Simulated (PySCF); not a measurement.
# C6H8ClFO at 2 levels of theory: results, times and hardware

C6H8ClFO (SMILES COC1CC1(Cl)C=CF) has 17 atoms, and is taken here as neutral and with spin multiplicity 1. An NMR calculation at the PBE0/pcSseg-1 level (200 basis functions) needed 25 s in PySCF, on 1 thread of an Arm Neoverse V2. Every run below took under a minute.

Neighbour distances include: C–Cl 1.76 Å, C–F 1.34 Å, C–O 1.38 to 1.41 Å, C–C 1.32 to 1.52 Å. NMR calculations, run with PySCF 2.14.0 (with in-house routines). Settings: density fitting. Each one ran with 1 thread of an Arm Neoverse V2.
- B3LYP (STO-3G, 57 functions): 5.0 s; mean C shielding 168.3 ppm, mean H shielding 30.29 ppm, HOMO–LUMO gap 6.92 eV
- PBE0 (pcSseg-1, 200 functions): 25 s; mean C shielding 105.9 ppm, mean H shielding 28.01 ppm, HOMO–LUMO gap 7.05 eV

No ratio is drawn from the two times, since the runs differ in settings.

Times are wall-clock times, each measured once on a host shared with other jobs, which makes it rough. Results belong to these settings; their convergence is not shown here.
